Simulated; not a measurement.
# The cost of calculations on CH5ClNSTa

CH5ClNSTa has 10 atoms, and is taken here with a charge of +1 and with spin multiplicity 2. A run at the CCSD(T)/def2-TZVPP level (272 basis functions) took 45 s, on one NVIDIA H100 GPU and 2 threads of an AMD EPYC 7R13 (Zen 3). Every run below took under a minute.

Neighbour distances include: Ta–Cl 2.30 Å, Ta–S 2.15 Å, Ta–N 1.95 Å, Ta–C 2.14 Å. Single points, computed with an electronic-structure code. Settings: unrestricted; core potential. Each run used one NVIDIA H100 GPU and 2 threads of an AMD EPYC 7R13 (Zen 3).

| Method | Basis | Energy (hartree) | Correlation energy (hartree) | Wall time | Notes |
| --- | --- | --- | --- | --- | --- |
| PBE-D4 | def2-TZVPP (272 functions) | −1010.75872 | – | 26 s |  |
| r²SCAN-D4 | def2-TZVPP (272 functions) | −1011.11748 | – | 36 s |  |
| B3LYP-D4 | def2-TZVPP (272 functions) | −1011.25933 | – | 31 s |  |
| PBE0-D4 | def2-TZVPP (272 functions) | −1010.77878 | – | 28 s |  |
| ωB97M-V | def2-TZVPP (272 functions) | −1011.00079 | – | 32 s |  |
| PBE-QIDH | def2-TZVPP (272 functions) | −1010.49215 | – | 35 s | 12 frozen orbitals |
| MP2 | def2-QZVPP (485 functions) | −1009.83990 | −1.22443 | 41 s | 12 frozen orbitals |
| CCSD(T) | def2-TZVPP (272 functions) | −1009.79539 | −1.20988 | 45 s | 12 frozen orbitals |

No ratio to PBE-D4/def2-TZVPP is drawn for the higher levels, because of different settings or searches for a lower state. A busy host probably lengthened these runs.

The CCSD(T)/def2-TZVPP run was launched with `dft run in.yaml --threads 2 --pin off --events-out ev --progress --plain --max-ram 32768MiB --backend cuda --devices 0, --max-vram 18GiB`.

Each time is the wall time of a single run on a host shared with other jobs, which makes it rough. Other jobs may have used the GPU too. The program was a development build of December 2026, and later builds may differ in speed. Unless noted, its times include a search for a lower state from other starts. The results hold for the settings shown, and need not be converged.
